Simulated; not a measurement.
HgF2 at 2 levels of theory: results, times and hardware

The system is a periodic cell of composition HgF2. A relaxation of cell and atoms at the r²SCAN+rVV10 level (6 atoms, 4×6×6 k mesh) needed 56 s, on 2 threads of an AMD EPYC 7R13 (Zen 3).

Starting cell: 6 atoms, edges of 5.539, 3.928 and 3.905 Å, angles of 90°, 14.16 Å³ per atom. Relaxation of cell and atoms, computed with an electronic-structure code. Further output: fields on a grid. Settings: plane waves to 500 eV with PAW; a 4×6×6 k mesh; no spin polarisation. r²SCAN+rVV10 took 56 s on 2 threads of an AMD EPYC 7R13 (Zen 3). Result: relaxed volume 14.02 Å³/atom, gap 1.44 eV.

Starting cell: 3 atoms, space group Immm, edges of 4.965 Å, angles of 146.2°, 133.3° and 58.8°, 16.35 Å³ per atom. Relaxation of cell and atoms, run with an electronic-structure code. Settings: plane waves to 420 eV with PAW; a 6×6×6 k mesh; no spin polarisation. PBE took 15 s on 1 thread of an Intel Xeon Platinum 8488C (Sapphire Rapids). Result: relaxed volume 14.04 Å³/atom, gap 0.43 eV.

The r²SCAN+rVV10 run was launched with:
    dft run input.yaml --threads 2 --pin off --max-ram 29491MiB --backend cpu --events-out ev --progress --plain --runs-dir out

Times are wall-clock times, each measured once on a host shared with other jobs, which makes it rough. The program was a development build of December 2026, and later builds may differ in speed. Gaps are read on the k mesh, which can miss the band edges. Results belong to these settings; their convergence is not shown here.
